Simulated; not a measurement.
# The cost of calculations on GaGeHSF

GaGeHSF has 5 atoms, and is taken here with a charge of +1 and with spin multiplicity 3, which need not be its ground state. A run at the PBE0/def2-TZVPD level (203 basis functions) needed 42 s, on 1 thread of an Intel Xeon Platinum 8259CL (Cascade Lake). Every run below took under a minute.

Neighbour distances: Ge–S 2.20 Å, Ge–F 1.95 Å, Ga–F 2.01 Å, S–H 1.36 Å. Single point, computed with an electronic-structure code. Settings: def2-TZVPD (203 functions); unrestricted. PBE0 took 42 s on 1 thread of an Intel Xeon Platinum 8259CL (Cascade Lake). Result: energy −4499.54047 hartree.

Another geometry was used too. Neighbour distances: Ge–S 2.19 Å, Ge–F 2.17 Å, Ga–F 2.19 Å, S–H 1.34 Å. Single point, run with an electronic-structure code. Settings: def2-SVP (101 functions); unrestricted; no search from other starts. r²SCAN-D4 took 6.9 s on 1 thread of an Intel Xeon Platinum 8259CL (Cascade Lake). Result: energy −4499.41348 hartree.

The PBE0/def2-TZVPD run was launched with `dft run input.yaml --threads 1 --pin off --max-ram 2610MiB --events-out events.jsonl --progress --plain --runs-dir runs`.

Times are wall-clock times, each measured once on a host shared with other jobs, which makes it rough. The program was a development build of December 2026, and later builds may differ in speed. Unless noted, its times include a search for a lower state from other starts. The results hold for the settings shown, and need not be converged.
